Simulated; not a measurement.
# Timings for ZrN2H4F2: HF and ωB97X-V

ZrN2H4F2 has 9 atoms, and is taken here with a charge of +1 and with spin multiplicity 2. A run at the ωB97X-V/def2-TZVP level (188 basis functions) finished in 92 s, on 4 threads of an Arm Neoverse V2. Every run below took under five minutes.

Neighbour distances: Zr–F 1.92 Å, Zr–N 2.02 to 2.03 Å, N–H 1.01 Å. Single points, computed with an electronic-structure code. Settings: unrestricted. Each run used 4 threads of an Arm Neoverse V2.
- HF (ANO-RCC-VTZP, 244 functions; also forces): 30 s; energy −3906.65572 hartree
- ωB97X-V (def2-TZVP, 188 functions; core potential): 92 s; energy −358.54798 hartree

No ratio is drawn from the two times, since the runs differ in settings.

The ωB97X-V/def2-TZVP run was launched with `dft run in.yaml --threads 4 --pin off --events-out ev --progress --plain --max-ram 10444MiB`.

Times are wall-clock times, each measured once on a host shared with other jobs, which makes it rough. The times of the program are those of a development build of December 2026. Unless noted, its times include a search for a lower state from other starts. The results hold for the settings shown, and need not be converged.
